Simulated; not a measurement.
# The cost of calculations on C4H22B18Fe

C4H22B18Fe has 45 atoms, and is taken here with a charge of −1 and with spin multiplicity 2. A run at the PBE0-D4/def2-TZVP level (859 basis functions) needed 41 s, on one NVIDIA H100 GPU and 2 threads of an AMD EPYC 7R13 (Zen 3). Every run below took under a minute.

Neighbour distances include: Fe–C 2.02 Å, Fe–B 2.10 to 2.15 Å, C–C 1.62 Å, B–C 1.70 to 1.72 Å. Single points, run with an electronic-structure code. Settings: def2-TZVP (859 functions); unrestricted; no search from other starts; density fitting. Hardware for each run: one NVIDIA H100 GPU and 2 threads of an AMD EPYC 7R13 (Zen 3).
- PBE-D4 (started from an earlier run): 13 s; energy −1876.25116 hartree
- revPBE-D4 (started from an earlier run): 17 s; energy −1877.30924 hartree
- r²SCAN-D4 (started from an earlier run): 22 s; energy −1876.98097 hartree
- BHLYP-D4 (started from an earlier run): 33 s; energy −1876.87924 hartree
- PBE0-D4: 41 s; energy −1876.37239 hartree

No ratio to PBE-D4 is drawn for r²SCAN-D4, BHLYP-D4 or PBE0-D4, because of different settings or a start from an earlier run.

The PBE0-D4 run was launched with `dft run in.yaml --threads 2 --pin off --events-out ev --progress --plain --max-ram 22528MiB --backend cuda --devices 0, --max-vram 18GiB`.

Times are wall-clock times, each measured once on a shared host, where other jobs can slow it. Other jobs may have used the GPU too. The times of the program are those of a development build of December 2026. Results belong to these settings; their convergence is not shown here.
